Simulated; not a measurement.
# How long does CCSD(T) take for C2Ge2?

C2Ge2 has 4 atoms, and is taken here with a charge of +1 and with spin multiplicity 4, which need not be its ground state. A run at the CCSD(T)/def2-SVP level (92 basis functions) took 14 s, on 4 threads of an Arm Neoverse V1, building on an earlier run. Every run below took under a minute.

Neighbour distances: Ge–C 1.79 to 1.85 Å, C–C 1.28 Å. Single points, run with an electronic-structure code. Settings: unrestricted; no search from other starts. Each one ran with 4 threads of an Arm Neoverse V1.

| Method | Basis | Energy (hartree) | Correlation energy (hartree) | Wall time | Notes |
| --- | --- | --- | --- | --- | --- |
| BLYP-D4 | def2-TZVP (158 functions) | −4229.90939 | – | 2.9 s | started from an earlier run |
| PBE-D4 | def2-TZVP (158 functions) | −4229.06884 | – | 2.7 s | started from an earlier run |
| r²SCAN-D4 | def2-TZVP (158 functions) | −4229.70896 | – | 16 s | started from an earlier run |
| HF | STO-3G (46 functions) | −4177.97259 | – | 0.35 s |  |
| B3LYP-D4 | def2-TZVP (158 functions) | −4229.86705 | – | 6.0 s | started from an earlier run |
| PBE0-D4 | def2-TZVP (158 functions) | −4229.15042 | – | 4.3 s | started from an earlier run |
| ωB97M-V | def2-TZVP (158 functions) | −4229.50738 | – | 17 s | started from an earlier run |
| B2PLYP | def2-TZVP (158 functions) | −4228.96745 | – | 5.5 s | 20 frozen orbitals; started from an earlier run |
| MP2 | def2-TZVP (158 functions) | −4226.72684 | −0.64418 | 3.6 s | 20 frozen orbitals; started from an earlier run |
| RPA@PBE | def2-TZVP (158 functions) | −4227.06888 | −1.12371 | 4.3 s | 20 frozen orbitals; started from an earlier run |
| CCSD(T) | def2-SVP (92 functions) | −4226.09642 | −0.62678 | 14 s | 20 frozen orbitals; started from an earlier run |

No ratio to PBE-D4/def2-TZVP is drawn for the higher levels, because of different settings or a start from an earlier run. ⟨S²⟩ of the unrestricted determinant reaches 4.19, against 3.75 for a pure spin state.

The CCSD(T)/def2-SVP run was launched with `dft run in.yaml --threads 4 --pin off --events-out ev --progress --plain --max-ram 3916MiB`.

Each time is the wall time of a single run on a host shared with other jobs, which makes it rough. The times of the program are those of a development build of December 2026. Results belong to these settings; their convergence is not shown here.
